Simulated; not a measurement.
# C5H5BFN: results and run times by method

C5H5BFN (SMILES Bc1ccncc1F) has 13 atoms, and is taken here as neutral and with spin multiplicity 1. A run at the r²SCAN-D4/def2-SVP level (137 basis functions) took 1.5 s, on 2 threads of an Intel Xeon 6975P-C (Granite Rapids). Every run below took under ten seconds.

Neighbour distances include: C–F 1.34 Å, C–N 1.32 Å, C–C 1.38 to 1.40 Å, B–C 1.55 Å. Single points, computed with an electronic-structure code. Each run used 2 threads of an Intel Xeon 6975P-C (Granite Rapids).
- r²SCAN-D4 (def2-SVP, 137 functions; no search from other starts): 1.5 s; energy −372.46966 hartree, HOMO–LUMO gap 3.15 eV
- HF (STO-3G, 45 functions): 0.22 s; energy −366.04619 hartree

No cost ratio is given, since the runs differ in settings.

The r²SCAN-D4/def2-SVP run was launched with `dft run input.yaml --threads 2 --pin off --max-ram 5220MiB --events-out events.jsonl --progress --plain --runs-dir runs`.

Times are wall-clock times, each measured once on a shared host, where other jobs can slow it. The program was a development build of December 2026, and later builds may differ in speed. Unless noted, its times include a search for a lower state from other starts. The results hold for the settings shown, and need not be converged.
